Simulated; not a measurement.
# C3H6ClGaO at 2 levels of theory: results, times and hardware

C3H6ClGaO (SMILES [CH2+][CH-][O][GaH-]1[CH2][Cl+]1) has 12 atoms, and is taken here as neutral and with spin multiplicity 1. A run at the r²SCAN-D4/def2-SVP level (136 basis functions) needed 2.3 s, on 2 threads of an Intel Xeon 6975P-C (Granite Rapids). Every run below took under ten seconds.

Neighbour distances include: Ga–Cl 2.42 Å, Ga–O 1.75 Å, Ga–C 2.00 Å, C–Cl 1.84 Å. Single points, computed with an electronic-structure code. Hardware for each run: 2 threads of an Intel Xeon 6975P-C (Granite Rapids).
- r²SCAN-D4 (def2-SVP, 136 functions; no search from other starts): 2.3 s; energy −2577.50316 hartree, HOMO–LUMO gap 4.43 eV
- HF (STO-3G, 53 functions): 0.34 s; energy −2544.98526 hartree

No cost ratio is given, since the runs differ in settings.

The r²SCAN-D4/def2-SVP run was launched with `dft run input.yaml --threads 2 --pin off --max-ram 5220MiB --events-out events.jsonl --progress --plain --runs-dir runs`.

Times are wall-clock times, each measured once on a host shared with other jobs, which makes it rough. The program was a development build of December 2026, and later builds may differ in speed. Unless noted, its times include a search for a lower state from other starts. Results belong to these settings; their convergence is not shown here.
